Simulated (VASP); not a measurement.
The cost of calculations on ZrTiTe4

The system is a crystal of composition ZrTiTe4. A run at the r²SCAN level (6 atoms, 5×10×5 shifted k mesh) needed 21 min in VASP, with 1 MPI rank on an AMD EPYC (Zen 5).

Cell: 6 atoms, space group P2/m, edges of 6.793, 3.925 and 6.869 Å, angles of 90°, 90.1° and 90°, 30.52 Å³ per atom. Single points with forces and stress, run with VASP 6.6.1. Settings: no spin polarisation.

Method  Basis                           k mesh          Gap (eV)  Pressure (GPa)  Largest force (eV/Å)  Wall time  Hardware                           Notes
PBE     PAW (Te, Ti_sv, Zr_sv), 520 eV  4×7×4           none      −0.1            0.149                 5.9 min    1 MPI rank, AMD EPYC 7R13 (Zen 3)
PBEsol  PAW (Te, Ti_sv, Zr_sv), 500 eV  4×6×4           none      −2.8            0.050                 3.4 min    1 MPI rank, AMD EPYC (Zen 5)       also fields on a grid
r²SCAN  PAW (Te, Ti_sv, Zr_sv), 550 eV  5×10×5 shifted  none      0.1             0.012                 21 min     1 MPI rank, AMD EPYC (Zen 5)

No ratio to PBE is drawn for r²SCAN, since the runs differ in hardware and settings. The time of r²SCAN includes a first step with PBE, which took 5.2 min.

Each step of the r²SCAN run was launched with:
    mpirun -np 1 vasp_std > vasp.out

Times are wall-clock times, each measured once on a shared host, where other jobs can slow it. The results hold for the settings shown, and need not be converged.
